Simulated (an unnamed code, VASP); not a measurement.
ScTlP2: results and run times by method

The system is a crystal of composition ScTlP2. A relaxation of cell and atoms at the r²SCAN+rVV10 level (8 atoms, 6×6×6 k mesh) needed 76 s in the unnamed code, on 4 threads of an Arm Neoverse V1.

Starting cell: 8 atoms, space group I4/mcm, edges of 5.811 Å, angles of 108.6°, 108.6° and 111.2°, 18.87 Å³ per atom. Relaxation of cell and atoms, run with the unnamed code. Further output: fields on a grid. Settings: plane waves to 500 eV with PAW; a 6×6×6 k mesh; no spin polarisation. r²SCAN+rVV10 took 76 s on 4 threads of an Arm Neoverse V1. Result: relaxed volume 19.44 Å³/atom, no gap.

The cell is the same as at the start above. Single point with forces and stress, computed with VASP 6.6.1. Settings: plane waves to 500 eV with PAW (P, Sc_sv, Tl_d); a 4×4×4 k mesh; no spin polarisation; PBEsol. Result: no gap, pressure 0.1 GPa, largest force 0.009 eV/Å.

The r²SCAN+rVV10 run was launched with:
    dft run input.yaml --threads 4 --pin off --max-ram 4608MiB --backend cpu --events-out ev --progress --plain --runs-dir out

Times are wall-clock times, each measured once on a host shared with other jobs, which makes it rough. The times of the unnamed code are those of a development build of December 2026. Results belong to these settings; their convergence is not shown here.
